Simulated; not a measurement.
# C3H9NbO3S: results and run times by method

C3H9NbO3S has 17 atoms, and is taken here with a charge of −1 and with spin multiplicity 2. A run at the PBE0-D4/def2-TZVPD level (398 basis functions) took 22 s, on one NVIDIA H100 GPU and 2 threads of an AMD EPYC 7R13 (Zen 3). Every run below took under a minute.

Neighbour distances: Nb–S 2.18 Å, Nb–O 1.89 Å, C–O 1.40 Å, C–H 1.11 Å. Single points, run with an electronic-structure code. Settings: def2-TZVPD (398 functions); unrestricted; no search from other starts; core potential. Hardware for each run: one NVIDIA H100 GPU and 2 threads of an AMD EPYC 7R13 (Zen 3).
- BLYP-D4 (started from an earlier run): 18 s; energy −800.84550 hartree
- PBE-D4 (started from an earlier run): 20 s; energy −800.40138 hartree
- PBE0-D4: 22 s; energy −800.39874 hartree

No ratio to PBE-D4 is drawn for PBE0-D4, since the runs differ in settings. The highest filled level lies above zero in at least one run, where the extra charge is then held only by the finite basis.

The PBE0-D4 run was launched with `dft run in.yaml --threads 2 --pin off --events-out ev --progress --plain --max-ram 32768MiB --backend cuda --devices 0, --max-vram 18GiB`.

Each time is the wall time of a single run on a host shared with other jobs, which makes it rough. Other jobs may have used the GPU too. The times of the program are those of a development build of December 2026. The results hold for the settings shown, and need not be converged.
